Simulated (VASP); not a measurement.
Timings for Zn2SnO3: PBE and r²SCAN

The system is a crystal of composition Zn2SnO3. A run at the r²SCAN level (12 atoms, 6×6×6 k mesh) needed 36 min in VASP, with 1 MPI rank on an Intel Xeon.

Cell: 12 atoms, space group P-3, edges of 5.534, 5.534 and 6.286 Å, angles of 90°, 90° and 120°, 13.89 Å³ per atom. Single points with forces, stress and fields on a grid, computed with VASP 6.6.1. Settings: a 6×6×6 k mesh; no spin polarisation.

Method  Basis                      Gap (eV)  Pressure (GPa)  Largest force (eV/Å)  Wall time  Hardware
PBE     PAW (O, Sn_d, Zn), 520 eV  0.79      0.5             0.066                 5.2 min    1 MPI rank, Intel Xeon 6975P-C (Granite Rapids)
r²SCAN  PAW (O, Sn_d, Zn), 660 eV  1.05      −4.6            0.199                 36 min     1 MPI rank, Intel Xeon

No ratio is drawn from the two times, since the runs differ in hardware and settings. The time of r²SCAN includes a first step with PBE, which took 11 min.

Each step of the r²SCAN run was launched with:
    mpirun -np 1 vasp_std > vasp.out

Times are wall-clock times, each measured once on a shared host, where other jobs can slow it. Gaps are read on the k mesh, which can miss the band edges. The results hold for the settings shown, and need not be converged.
